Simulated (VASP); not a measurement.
# What LDA and r²SCAN cost for Ni5

The system is a slab of composition Ni5. A run at the r²SCAN level (5 atoms, 13×13×1 k mesh) took 21 min in VASP, with 1 MPI rank on an Intel Xeon.

Cell: 5 atoms, edges of 2.450, 2.450 and 22.929 Å, angles of 90°. Single points with forces, stress and populations, computed with VASP 6.6.1. Settings: plane waves to 520 eV with PAW (Ni); spin-polarised.
- LDA+U (17×17×1 shifted mesh; U = 5 eV on Ni): 12 min with 1 MPI rank on an Intel Xeon; no gap, largest force 0.758 eV/Å, net moment 3.55 μB
- PBEsol (17×17×1 mesh): 13 min with 1 MPI rank on an AMD EPYC (Zen 5); no gap, largest force 0.009 eV/Å, net moment 3.24 μB

No cost ratio is given, since the runs differ in hardware and settings.

Another structure of this composition: 5 atoms, edges of 2.460, 2.460 and 17.850 Å, angles of 90°. Single point with forces, stress, populations and fields on a grid, run with VASP 6.6.1. Settings: plane waves to 580 eV with PAW (Ni); a 13×13×1 k mesh; spin-polarised. r²SCAN took 21 min with 1 MPI rank on an Intel Xeon. Result: no gap, largest force 0.022 eV/Å, net moment 3.66 μB.

The time of r²SCAN includes a first step with PBE, which took 7.4 min.

Each step of the r²SCAN run was launched with `mpirun -np 1 vasp_std > vasp.out`.

Times are wall-clock times, each measured once on a host shared with other jobs, which makes it rough. The results hold for the settings shown, and need not be converged.
